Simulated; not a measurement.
# MgGeSiH4: results and run times by method

MgGeSiH4 has 7 atoms, and is taken here as neutral and with spin multiplicity 1. A run at the r²SCAN-D4/def2-SVP level (88 basis functions) took 2.6 s, on 1 thread of an Arm Neoverse V2. Every run below took under ten seconds.

Neighbour distances include: Ge–Si 2.42 Å, Mg–Ge 2.94 Å, Mg–Si 2.45 Å, Ge–H 1.53 to 1.58 Å. Single points, computed with an electronic-structure code. Each run used 1 thread of an Arm Neoverse V2.

| Method | Basis | Energy (hartree) | Wall time | Notes |
| --- | --- | --- | --- | --- |
| r²SCAN-D4 | def2-SVP (88 functions) | −2568.42508 | 2.6 s | no search from other starts |
| HF | STO-3G (40 functions) | −2536.68726 | 0.20 s |  |

No cost ratio is given, since the runs differ in settings.

The r²SCAN-D4/def2-SVP run was launched with `dft run input.yaml --threads 1 --pin off --max-ram 2610MiB --events-out events.jsonl --progress --plain --runs-dir runs`.

Each time is the wall time of a single run on a shared host, where other jobs can slow it. The times of the program are those of a development build of December 2026. Unless noted, its times include a search for a lower state from other starts. The results hold for the settings shown, and need not be converged.
